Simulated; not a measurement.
# What HF and r²SCAN cost for GaAlSiAsH

GaAlSiAsH has 5 atoms, and is taken here as neutral and with spin multiplicity 1. A run at the r²SCAN-D4/def2-SVP level (105 basis functions) finished in 2.1 s, on 1 thread of an Intel Xeon 6975P-C (Granite Rapids). Every run below took under ten seconds.

Neighbour distances include: Ga–As 2.59 Å, Si–As 2.21 Å, Ga–Al 2.74 Å, Al–Si 2.47 Å. Single points, computed with an electronic-structure code. Each one ran with 1 thread of an Intel Xeon 6975P-C (Granite Rapids).

| Method | Basis | Energy (hartree) | HOMO–LUMO gap (eV) | Wall time | Notes |
| --- | --- | --- | --- | --- | --- |
| r²SCAN-D4 | def2-SVP (105 functions) | −4692.48703 | 1.45 | 2.1 s | no search from other starts |
| HF | STO-3G (55 functions) | −4635.23525 | – | 3.9 s |  |

No ratio is drawn from the two times, since the runs differ in settings.

The r²SCAN-D4/def2-SVP run was launched with `dft run input.yaml --threads 1 --pin off --max-ram 2610MiB --events-out events.jsonl --progress --plain --runs-dir runs`.

Each time is the wall time of a single run on a shared host, where other jobs can slow it. The times of the program are those of a development build of December 2026. Unless noted, its times include a search for a lower state from other starts. Results belong to these settings; their convergence is not shown here.
